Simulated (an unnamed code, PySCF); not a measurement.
# The cost of calculations on GaSiH4SOCl

GaSiH4SOCl (SMILES S[SiH](Cl)[O][GaH2]) has 9 atoms, and is taken here as neutral and with spin multiplicity 1. A run at the CCSD(T)/def2-TZVPP level (261 basis functions) needed 4.0 min in the unnamed code, on 4 threads of an Arm Neoverse V2.

Neighbour distances include: Ga–O 1.80 Å, Si–Cl 2.06 Å, Si–S 2.13 Å, Si–O 1.61 Å. Single points, run with the unnamed code. Each one ran with 4 threads of an Arm Neoverse V2.

| Method | Basis | Energy (hartree) | Correlation energy (hartree) | HOMO–LUMO gap (eV) | Dipole (D) | Wall time | Notes |
| --- | --- | --- | --- | --- | --- | --- | --- |
| LDA | def2-TZVPP (261 functions) | −3142.99349 | – | 3.82 | – | 1.6 s |  |
| BLYP-D4 | def2-TZVPP (261 functions) | −3150.65942 | – | 3.83 | – | 2.6 s |  |
| B97M-V | def2-TZVPP (261 functions) | −3149.91595 | – | 4.40 | – | 13 s |  |
| r²SCAN-D4 | def2-TZVPP (261 functions) | −3150.47050 | – | 4.55 | 2.36 | 6.5 s | also forces |
| BHLYP-D4 | def2-TZVPP (261 functions) | −3150.54919 | – | 7.84 | – | 4.8 s |  |
| HSE06-D4 | def2-TZVPP (261 functions) | −3149.83018 | – | 5.25 | – | 5.5 s |  |
| PBE0-D4 | def2-TZVPP (261 functions) | −3149.85631 | – | 6.02 | – | 4.9 s |  |
| PBE-QIDH | def2-TZVPP (261 functions) | −3149.25251 | – | – | – | 7.5 s | 25 frozen orbitals |
| MP2 | def2-QZVPP (476 functions) | −3147.98010 | −1.25892 | – | – | 26 s | 25 frozen orbitals |
| RPA@PBE | def2-TZVPP (261 functions) | −3148.09880 | −1.54328 | – | – | 6.0 s | 25 frozen orbitals |
| CCSD(T) | def2-TZVPP (261 functions) | −3147.67545 | −1.03227 | – | – | 4.0 min | 25 frozen orbitals |

With matching settings and hardware, PBE-QIDH/def2-TZVPP took about 4.8 times as long as LDA/def2-TZVPP, RPA@PBE/def2-TZVPP about 3.9 times and CCSD(T)/def2-TZVPP about 160 times. No ratio to LDA/def2-TZVPP is drawn for r²SCAN-D4/def2-TZVPP or MP2/def2-QZVPP, since the runs differ in settings.

Neighbour distances include: Ga–O 1.80 Å, Si–Cl 2.06 Å, Si–S 2.13 Å, Si–O 1.61 Å. Single points, computed with PySCF 2.14.0. Hardware for each run: 1 thread of an Intel Xeon at 2.7 GHz.

| Method | Basis | Energy (hartree) | HOMO–LUMO gap (eV) | Dipole (D) | Notes |
| --- | --- | --- | --- | --- | --- |
| PBE | 6-31G* (108 functions) | −3149.27069 | 3.87 | 2.70 | also forces |
| B3LYP | 6-31G* (108 functions) | −3150.26122 | 5.37 | 2.75 | also forces |
| B2PLYP | STO-3G (54 functions) | −3113.09818 | – | – | 25 frozen orbitals |

The CCSD(T)/def2-TZVPP run was launched with `dft run in.yaml --threads 4 --pin off --events-out ev --progress --plain --max-ram 10444MiB`.

Times are wall-clock times, each measured once on a shared host, where other jobs can slow it. The unnamed code was a development build of December 2026, and later builds may differ in speed. Unless noted, its times include a search for a lower state from other starts. Results belong to these settings; their convergence is not shown here.
